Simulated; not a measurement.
# C4H10AlN at 3 levels of theory: results, times and hardware

C4H10AlN has 16 atoms, and is taken here as neutral and with spin multiplicity 1. A run at the CCSD(T)/def2-SVP level (138 basis functions) took 11 s, on 2 threads of an Intel Xeon 6975P-C (Granite Rapids). Every run below took under a minute.

Neighbour distances include: Al–N 2.05 Å, Al–C 1.97 to 1.98 Å, C–N 1.53 Å, C–C 1.35 Å. Single points, run with an electronic-structure code. Each one ran with 2 threads of an Intel Xeon 6975P-C (Granite Rapids).
- MP2 (def2-TZVPP, 337 functions; 10 frozen orbitals): 9.0 s; energy −454.70594 hartree, correlation energy −0.97531 hartree
- CCSD(T) (def2-SVP, 138 functions; 10 frozen orbitals): 11 s; energy −454.30092 hartree, correlation energy −0.89152 hartree

No ratio is drawn from the two times, since the runs differ in settings.

Another geometry was used too. Neighbour distances include: Al–N 2.05 Å, Al–C 1.98 to 2.00 Å, C–N 1.53 Å, C–C 1.33 Å. Single point, computed with an electronic-structure code. Settings: def2-SVP (138 functions); no search from other starts. r²SCAN-D4 took 1.5 s on 2 threads of an Intel Xeon 6975P-C (Granite Rapids). Result: energy −455.21012 hartree, HOMO–LUMO gap 4.88 eV.

The CCSD(T)/def2-SVP run was launched with `dft run input.yaml --threads 2 --pin off --max-ram 5220MiB --events-out events.jsonl --progress --plain --runs-dir runs`.

Times are wall-clock times, each measured once on a shared host, where other jobs can slow it. The times of the program are those of a development build of December 2026. Unless noted, its times include a search for a lower state from other starts. The results hold for the settings shown, and need not be converged.
